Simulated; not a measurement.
# The cost of calculations on Ti2Se3

The system is a crystal of composition Ti2Se3. A run at the r²SCAN level (10 atoms, 6×6×6 k mesh) needed 79 s, on 1 thread of an Intel Xeon at 2.7 GHz.

Cell: 10 atoms, space group R-3, edges of 7.041 Å, angles of 52.6°, 20.39 Å³ per atom. Single points with forces and stress, run with an electronic-structure code. Settings: a 6×6×6 k mesh; no spin polarisation. Each run used 1 thread of an Intel Xeon at 2.7 GHz.
- PBE (plane waves to 420 eV with PAW; also bands on a path, DOS, Bader charges and populations): 6.5 min; no gap, pressure 0.0 GPa, largest force 0.001 eV/Å
- r²SCAN (plane waves to 500 eV with PAW): 79 s; no gap, pressure −0.9 GPa, largest force 0.187 eV/Å

No cost ratio is given, since the runs differ in settings.

The r²SCAN run was launched with `dft run input.yaml --threads 1 --pin off --max-ram 2560MiB --backend cpu --events-out ev --progress --plain --runs-dir out`.

Times are wall-clock times, each measured once on a host shared with other jobs, which makes it rough. The program was a development build of December 2026, and later builds may differ in speed. The results hold for the settings shown, and need not be converged.
